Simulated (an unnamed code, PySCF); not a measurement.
# C5H2F3N at 3 levels of theory: results, times and hardware

C5H2F3N (SMILES N=CC#CC(F)=C(F)F) has 11 atoms, and is taken here as neutral and with spin multiplicity 1. An NMR calculation at the PBE0/pcSseg-1 level (163 basis functions) finished in PySCF, on 1 thread of an Arm Neoverse V1.

Neighbour distances include: C–F 1.32 to 1.35 Å, C–N 1.26 Å, C–C 1.21 to 1.42 Å, N–H 1.02 Å. Single points, run with the unnamed code. Each one ran with 4 threads of an Arm Neoverse V2.
- r²SCAN-D4 (def2-SVP, 136 functions; no search from other starts): 1.5 s; energy −545.19941 hartree
- HF (STO-3G, 47 functions): 0.14 s; energy −535.86822 hartree

No cost ratio is given, since the runs differ in settings.

Neighbour distances include: C–F 1.32 to 1.35 Å, C–N 1.26 Å, C–C 1.21 to 1.42 Å, N–H 1.02 Å. NMR calculation with field gradients, run with PySCF 2.14.0 (with in-house routines). Settings: pcSseg-1 (163 functions); density fitting; PBE0. Result: mean C shielding 57.5 ppm, mean H shielding 21.57 ppm, HOMO–LUMO gap 5.23 eV.

The r²SCAN-D4/def2-SVP run was launched with `dft run input.yaml --threads 4 --pin off --max-ram 7830MiB --events-out events.jsonl --progress --plain --runs-dir runs`.

Times are wall-clock times, each measured once on a host shared with other jobs, which makes it rough. The unnamed code was a development build of December 2026, and later builds may differ in speed. Unless noted, its times include a search for a lower state from other starts. Results belong to these settings; their convergence is not shown here.
